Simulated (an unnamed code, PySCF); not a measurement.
# C4H4: revPBE and ωB97X

C4H4 has 8 atoms, and is taken here with a charge of −1 and with spin multiplicity 2. A run at the ωB97X-D3(BJ)/ma-def2-TZVP level (164 basis functions) finished in 9.6 s in PySCF, on 1 thread of an Arm Neoverse V1.

Neighbour distances: C–C 1.21 to 1.42 Å, C–H 1.07 to 1.10 Å. Single point, computed with PySCF 2.14.0 (with in-house routines). Settings: ma-def2-TZVP (164 functions); unrestricted; density fitting. ωB97X-D3(BJ) took 9.6 s on 1 thread of an Arm Neoverse V1. Result: energy −154.83103 hartree.

The highest filled level lies above zero in at least one run, where the extra charge is then held only by the finite basis.

Another geometry was used too. Neighbour distances: C–C 1.20 to 1.42 Å, C–H 1.06 to 1.09 Å. Single point with forces, computed with the unnamed code. Settings: pcseg-2 (176 functions); unrestricted; no search from other starts; revPBE-D3(BJ). Result: energy −154.73071 hartree.

Each time is the wall time of a single run on a shared host, where other jobs can slow it. The results hold for the settings shown, and need not be converged.
